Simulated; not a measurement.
# Timings for Al2H: PBE and r²SCAN

The system is a crystal of composition Al2H. A run at the r²SCAN level (6 atoms, 12×12×12 k mesh) finished in 40 s, on 1 thread of an Arm Neoverse V2. Every run below took under five minutes.

Cell: 6 atoms, space group R-3m, edges of 14.603 Å, angles of 10.9°, 16.19 Å³ per atom. Single points with forces and stress, computed with an electronic-structure code. Settings: a 12×12×12 k mesh; no spin polarisation. Hardware for each run: 1 thread of an Arm Neoverse V2.
- PBE (plane waves to 420 eV with PAW; also bands on a path, DOS, Bader charges, populations and fields on a grid): 91 s; no gap, pressure 0.0 GPa, largest force 0.002 eV/Å
- r²SCAN (plane waves to 500 eV with PAW): 40 s; no gap, pressure −2.0 GPa, largest force 0.271 eV/Å

No cost ratio is given, since the runs differ in settings.

The r²SCAN run was launched with `dft run input.yaml --threads 1 --pin off --max-ram 2560MiB --backend cpu --events-out ev --progress --plain --runs-dir out`.

Times are wall-clock times, each measured once on a host shared with other jobs, which makes it rough. The times of the program are those of a development build of December 2026. Results belong to these settings; their convergence is not shown here.
